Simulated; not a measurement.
# HfH2OClF3: results and run times by method

HfH2OClF3 has 8 atoms, and is taken here as neutral and with spin multiplicity 1. A geometry optimisation at the PBE0-D4/def2-SVP level (116 basis functions) finished in 51 s, on 2 threads of an Arm Neoverse V1. Every run below took under five minutes.

Neighbour distances at the start: Hf–F 1.91 to 1.96 Å, Hf–O 1.90 Å, Cl–H 1.33 Å, O–H 0.96 Å. No bond of normal length joins HfHOF3 and HCl, which come within 2.12 Å. Geometry optimisation, computed with an electronic-structure code. Settings: def2-SVP (116 functions); core potential. PBE0-D4 took 51 s on 2 threads of an Arm Neoverse V1. Result: energy −883.54549 hartree, dipole 3.33 D.

Neighbour distances at the start: Hf–F 1.91 Å, Hf–O 2.02 Å, Cl–H 1.33 Å, O–H 0.96 Å. No bond of normal length joins HfHOF3 and HCl, which come within 2.20 Å. Geometry optimisation, run with an electronic-structure code. Settings: def2-SVP (116 functions); core potential. r²SCAN-D4 took 98 s on 4 threads of an Arm Neoverse V2. Result: energy −883.94621 hartree, dipole 5.18 D.

The PBE0-D4 run was launched with `dft run input.yaml --threads 2 --pin off --max-ram 3072MiB --backend cpu --events-out ev --progress --plain --runs-dir out`.

Each time is the wall time of a single run on a shared host, where other jobs can slow it. The times of the program are those of a development build of December 2026. Unless noted, its times include a search for a lower state from other starts. The results hold for the settings shown, and need not be converged.
